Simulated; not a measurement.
The cost of calculations on Si2NH5Cl

Si2NH5Cl has 9 atoms, and is taken here as neutral and with spin multiplicity 2. A run at the r²SCAN-D4/def2-SVP level (93 basis functions) needed 2.2 s, on 2 threads of an Intel Xeon 6975P-C (Granite Rapids).

Neighbour distances include: Si–Cl 2.08 Å, Si–Si 2.31 Å, Si–N 1.91 to 1.93 Å, Si–H 1.47 to 1.49 Å. Single points, computed with an electronic-structure code. Settings: unrestricted. Each one ran with 2 threads of an Intel Xeon 6975P-C (Granite Rapids).

Method     Basis                    Energy (hartree)  Wall time  Notes
r²SCAN-D4  def2-SVP (93 functions)  −1096.45305       2.2 s      no search from other starts
HF         STO-3G (37 functions)    −1082.42029       0.22 s

No cost ratio is given, since the runs differ in settings.

The r²SCAN-D4/def2-SVP run was launched with:
    dft run input.yaml --threads 2 --pin off --max-ram 4350MiB --events-out events.jsonl --progress --plain --runs-dir runs

Times are wall-clock times, each measured once on a host shared with other jobs, which makes it rough. The program was a development build of December 2026, and later builds may differ in speed. Unless noted, its times include a search for a lower state from other starts. Results belong to these settings; their convergence is not shown here.
